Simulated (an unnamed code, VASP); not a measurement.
# TaTe at 7 levels of theory: results, times and hardware

The system is a crystal of composition TaTe.

Cell: 2 atoms, space group Pm-3m, edges of 3.617 Å, angles of 90°, 23.66 Å³ per atom. Single points with forces and stress, computed with the unnamed code. Settings: no spin polarisation.

| Method | Basis | k mesh | Gap (eV) | Pressure (GPa) | Wall time | Hardware | Notes |
| --- | --- | --- | --- | --- | --- | --- | --- |
| PBE | PAW with unfrozen cores, 400 eV | 4×4×4 | none | −16.6 | 14 s | 1 thread, AMD EPYC 7571 | also fields on a grid |
| r²SCAN | PAW, 500 eV | 7×7×7 | none | −18.2 | 4.5 s | 2 threads, Intel Xeon at 2.7 GHz | also bands on a path and band characters |
| HF | PAW, 420 eV | 4×4×4 | none | −11.5 | 16 s | 1 × NVIDIA H100 + 2 threads, AMD EPYC 7R13 (Zen 3) | also fields on a grid |
| r²SCAN0 | PAW, 500 eV | 4×4×4 | none | −21.2 | 8.4 s | 1 × NVIDIA H100 + 2 threads, AMD EPYC 7R13 (Zen 3) |  |
| r²SCAN50 | PAW, 500 eV | 4×4×4 | none | −24.0 | 8.3 s | 1 × NVIDIA H100 + 2 threads, AMD EPYC 7R13 (Zen 3) |  |
| r²SCANh | PAW, 500 eV | 4×4×4 | none | −19.5 | 7.5 s | 1 × NVIDIA H100 + 2 threads, AMD EPYC 7R13 (Zen 3) |  |

No ratio to PBE is drawn for the higher levels, since the runs differ in hardware and settings.

The starting cell is the same as above. Relaxations of cell and atoms, run with VASP 6.6.1. Settings: plane waves to 500 eV with PAW (Ta_pv, Te); no spin polarisation.

| Method | k mesh | Relaxed volume (Å³/atom) | Gap (eV) | Hardware |
| --- | --- | --- | --- | --- |
| PBE | 7×7×7 | 19.98 | none | 1 MPI rank, Intel Xeon Platinum 8481C (Sapphire Rapids) |
| HF | 4×4×4 | 19.78 | none | 1 MPI rank, AMD EPYC (Zen 5) |
| PBE0 | 4×4×4 | 19.35 | none | 1 MPI rank, AMD EPYC (Zen 5) |

Each step of the PBE0 run was launched with `mpirun -np 1 vasp_std > vasp.out`.

Times are wall-clock times, each measured once on a host shared with other jobs, which makes it rough. Other jobs may have used the GPU too. The times of the unnamed code are those of a development build of December 2026. Results belong to these settings; their convergence is not shown here.
